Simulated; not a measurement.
# How long does r²SCAN take for C3H7AlF3N?

C3H7AlF3N (SMILES N[CH2][AlH-]1[CH2]C(F)(F)[F+]1) has 15 atoms, and is taken here as neutral and with spin multiplicity 1. A run at the r²SCAN-D4/def2-SVP level (151 basis functions) took 9.0 s, on 2 threads of an AMD EPYC (Zen 3). Every run below took under ten seconds.

Neighbour distances include: Al–F 2.07 Å, Al–C 2.00 to 2.05 Å, C–F 1.33 to 1.42 Å, C–N 1.49 Å. Single points, run with an electronic-structure code. Each one ran with 2 threads of an AMD EPYC (Zen 3).
- r²SCAN-D4 (def2-SVP, 151 functions; no search from other starts): 9.0 s; energy −714.54686 hartree, HOMO–LUMO gap 3.89 eV
- HF (STO-3G, 51 functions): 1.3 s; energy −703.18806 hartree

No cost ratio is given, since the runs differ in settings.

The r²SCAN-D4/def2-SVP run was launched with `dft run input.yaml --threads 2 --pin off --max-ram 5220MiB --events-out events.jsonl --progress --plain --runs-dir runs`.

Times are wall-clock times, each measured once on a host shared with other jobs, which makes it rough. The times of the program are those of a development build of December 2026. Unless noted, its times include a search for a lower state from other starts. The results hold for the settings shown, and need not be converged.
